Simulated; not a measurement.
# How long does CCSDT(Q) take for CH3W?

CH3W has 5 atoms, and is taken here with a charge of +1 and with spin multiplicity 7, which need not be its ground state. A run at the CCSDT(Q)/def2-SVP level (61 basis functions) finished in 9.5 s, on one NVIDIA H100 GPU and 2 threads of an AMD EPYC 7R13 (Zen 3). Every run below took under ten seconds.

Neighbour distances: W–C 1.98 Å, W–H 2.10 Å, C–H 1.09 to 1.15 Å. Single points, computed with an electronic-structure code. Settings: def2-SVP (61 functions); unrestricted; core potential.

| Method | Energy (hartree) | Correlation energy (hartree) | Wall time | Hardware | Notes |
| --- | --- | --- | --- | --- | --- |
| PBE | −106.41567 | – | 1.7 s | 1 thread, AMD EPYC 7R13 (Zen 3) |  |
| r²SCAN | −106.46716 | – | 3.5 s | 1 thread, AMD EPYC 7R13 (Zen 3) |  |
| HF | −105.59324 | – | 0.70 s | 1 thread, AMD EPYC 7R13 (Zen 3) |  |
| B3LYP | −106.46050 | – | 1.9 s | 1 thread, AMD EPYC 7R13 (Zen 3) |  |
| PBE0 | −106.39176 | – | 1.8 s | 1 thread, AMD EPYC 7R13 (Zen 3) |  |
| ωB97M-V | −106.31816 | – | 7.5 s | 1 thread, AMD EPYC 7R13 (Zen 3) |  |
| B2PLYP | −106.18438 | – | 2.3 s | 1 thread, AMD EPYC 7R13 (Zen 3) | 5 frozen orbitals |
| RPA@PBE | −105.93720 | −0.36462 | 2.0 s | 1 thread, AMD EPYC 7R13 (Zen 3) | 5 frozen orbitals |
| CCSD(T) | −105.80871 | −0.21547 | 5.0 s | 1 thread, AMD EPYC 7R13 (Zen 3) | 5 frozen orbitals |
| CCSDT(Q) | −105.80948 | −0.21623 | 9.5 s | 1 × NVIDIA H100 + 2 threads, AMD EPYC 7R13 (Zen 3) | 5 frozen orbitals |

No ratio to PBE is drawn for the higher levels, because of different hardware or searches for a lower state. CCSDT(Q) lies 0.77 millihartree below CCSD(T). A busy host probably lengthened the run of CCSDT(Q).

The CCSDT(Q) run was launched with `dft run in.yaml --threads 2 --pin off --events-out ev --progress --plain --max-ram 24576MiB --backend cuda --devices 0, --max-vram 18GiB`.

Each time is the wall time of a single run on a host shared with other jobs, which makes it rough. Other jobs may have used the GPU too. The program was a development build of December 2026, and later builds may differ in speed. Unless noted, its times include a search for a lower state from other starts. The results hold for the settings shown, and need not be converged.
